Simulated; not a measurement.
# Timings for C4H4ClF3: HF and r²SCAN

C4H4ClF3 (SMILES CC(F)=C(F)C(F)Cl) has 12 atoms, and is taken here as neutral and with spin multiplicity 1. A run at the r²SCAN-D4/def2-SVP level (136 basis functions) needed 1.9 s, on 4 threads of an Arm Neoverse V1. Every run below took under ten seconds.

Neighbour distances: C–Cl 1.81 Å, C–F 1.34 to 1.35 Å, C–C 1.33 to 1.50 Å, C–H 1.08 to 1.10 Å. Single points, run with an electronic-structure code. Each one ran with 4 threads of an Arm Neoverse V1.
- r²SCAN-D4 (def2-SVP, 136 functions; no search from other starts): 1.9 s; energy −913.78136 hartree
- HF (STO-3G, 48 functions): 0.18 s; energy −900.60071 hartree

No cost ratio is given, since the runs differ in settings.

The r²SCAN-D4/def2-SVP run was launched with `dft run input.yaml --threads 4 --pin off --max-ram 7830MiB --events-out events.jsonl --progress --plain --runs-dir runs`.

Times are wall-clock times, each measured once on a host shared with other jobs, which makes it rough. The times of the program are those of a development build of December 2026. Unless noted, its times include a search for a lower state from other starts. The results hold for the settings shown, and need not be converged.
